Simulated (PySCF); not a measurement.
# What CAM-B3LYP and PBE0 cost for C7H9FO

C7H9FO (SMILES C=CC1CCC(F)=CO1) has 18 atoms, and is taken here as neutral and with spin multiplicity 1. An NMR calculation at the PBE0/pcSseg-1 level (198 basis functions) took 32 s in PySCF, on 1 thread of an Arm Neoverse V1. Every run below took under five minutes.

Neighbour distances: C–F 1.34 Å, C–O 1.35 to 1.42 Å, C–C 1.33 to 1.53 Å, C–H 1.09 to 1.11 Å. TDDFT calculation with polarisability, computed with PySCF 2.14.0 (with in-house routines). Settings: def2-SVPD (258 functions); density fitting; continuum solvent, dichloromethane. CAM-B3LYP (6 singlets) took 67 s on 1 thread of an Arm Neoverse V1. Result: lowest singlet excitation 5.96 eV, HOMO–LUMO gap 8.77 eV.

The geometry is the same as above. NMR calculation, computed with PySCF 2.14.0 (with in-house routines). Settings: pcSseg-1 (198 functions); density fitting; continuum solvent, dimethylsulfoxide. PBE0 took 32 s on 1 thread of an Arm Neoverse V1. Result: mean C shielding 86.6 ppm, mean H shielding 27.07 ppm, HOMO–LUMO gap 6.31 eV.

Each time is the wall time of a single run on a host shared with other jobs, which makes it rough. The results hold for the settings shown, and need not be converged.
